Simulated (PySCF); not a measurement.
# What KT3 and PBE0 cost for C7H7NO

C7H7NO (SMILES CC(=O)c1ccccn1) has 16 atoms, and is taken here as neutral and with spin multiplicity 1. An NMR calculation at the PBE0/pcSseg-2 level (422 basis functions) needed 2.8 min in PySCF, on 2 threads of an AMD EPYC. Every run below took under five minutes.

Neighbour distances: C–O 1.21 Å, C–N 1.33 Å, C–C 1.38 to 1.50 Å, C–H 1.08 to 1.09 Å. NMR calculations, run with PySCF 2.14.0 (with in-house routines). Settings: pcSseg-2 (422 functions); density fitting. Hardware for each run: 2 threads of an AMD EPYC.
- KT3: 2.9 min; mean C shielding 54.7 ppm, mean H shielding 25.87 ppm, HOMO–LUMO gap 3.06 eV
- B97-2: 2.1 min; mean C shielding 48.5 ppm, mean H shielding 25.72 ppm, HOMO–LUMO gap 4.99 eV
- PBE0 (also field gradients): 2.8 min; mean C shielding 46.4 ppm, mean H shielding 25.56 ppm, HOMO–LUMO gap 5.32 eV
- ωB97X-D: 3.4 min; mean C shielding 45.0 ppm, mean H shielding 25.66 ppm, HOMO–LUMO gap 8.98 eV

With matching settings and hardware, ωB97X-D took about 1.2 times as long as KT3. No ratio to KT3 is drawn for PBE0, since the runs differ in settings.

Times are wall-clock times, each measured once on a host shared with other jobs, which makes it rough. Results belong to these settings; their convergence is not shown here.
